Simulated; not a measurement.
# Timings for W2F2: PBE, CCSD(T) and more

W2F2 has 4 atoms, and is taken here with a charge of +1 and with spin multiplicity 2. A run at the CCSD(T)/def2-TZVP level (142 basis functions) took 4.9 min, on 4 threads of an Intel Xeon at 2.5 GHz, building on an earlier run. Every run below took under ten minutes.

Neighbour distances: W–W 2.22 Å, W–F 1.82 to 1.85 Å. Single points, run with an electronic-structure code. Settings: def2-TZVP (142 functions); unrestricted; no search from other starts; core potential; started from an earlier run. Hardware for each run: 4 threads of an Intel Xeon at 2.5 GHz.

| Method | Energy (hartree) | Correlation energy (hartree) | Wall time | Notes |
| --- | --- | --- | --- | --- |
| BLYP-D4 | −333.66433 | – | 17 s |  |
| PBE-D4 | −333.58087 | – | 9.1 s |  |
| r²SCAN-D4 | −333.65692 | – | 12 s |  |
| CAM-B3LYP-D4 | −333.48397 | – | 15 s |  |
| PBE0-D4 | −333.44064 | – | 7.5 s |  |
| B2PLYP | −333.26413 | – | 12 s | 2 frozen orbitals |
| RPA@PBE | −333.08726 | −1.80062 | 10 s | 2 frozen orbitals |
| CCSD(T) | −332.66870 | −1.18933 | 4.9 min | 2 frozen orbitals |

No ratio to PBE-D4 is drawn for the higher levels, because of different settings or a start from an earlier run. ⟨S²⟩ of the unrestricted determinant reaches 2.95, against 0.75 for a pure spin state. The T1 diagnostic reaches 0.073, so coupled cluster is less dependable here than usual.

The CCSD(T) run was launched with `dft run in.yaml --threads 4 --pin off --events-out ev --progress --plain --max-ram 3916MiB`.

Each time is the wall time of a single run on a host shared with other jobs, which makes it rough. The program was a development build of December 2026, and later builds may differ in speed. Results belong to these settings; their convergence is not shown here.
